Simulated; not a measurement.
# How long does PBE0 take for C5H6F4?

C5H6F4 (SMILES FC1CC(C(F)(F)F)C1) has 15 atoms, and is taken here as neutral and with spin multiplicity 3, which need not be its ground state. A run at the PBE0/def2-SVPD level (240 basis functions) needed 3.0 min, on 2 threads of an Intel Xeon at 2.5 GHz (Skylake/Cascade Lake). Every run below took under five minutes.

Neighbour distances: C–F 1.35 to 1.37 Å, C–C 1.51 to 1.55 Å, C–H 1.10 Å. Single point, run with an electronic-structure code. Settings: def2-SVPD (240 functions); unrestricted. PBE0 took 3.0 min on 2 threads of an Intel Xeon at 2.5 GHz (Skylake/Cascade Lake). Result: energy −592.19052 hartree.

Another geometry was used too. Neighbour distances: C–F 1.34 to 1.37 Å, C–C 1.51 to 1.54 Å, C–H 1.09 Å. Single point, computed with an electronic-structure code. Settings: def2-SVP (156 functions); unrestricted; no search from other starts. r²SCAN-D4 took 18 s on 2 threads of an Intel Xeon at 2.5 GHz (Skylake/Cascade Lake). Result: energy −592.47195 hartree.

The PBE0/def2-SVPD run was launched with `dft run input.yaml --threads 2 --pin off --max-ram 5220MiB --events-out events.jsonl --progress --plain --runs-dir runs`.

Each time is the wall time of a single run on a host shared with other jobs, which makes it rough. The times of the program are those of a development build of December 2026. Unless noted, its times include a search for a lower state from other starts. Results belong to these settings; their convergence is not shown here.
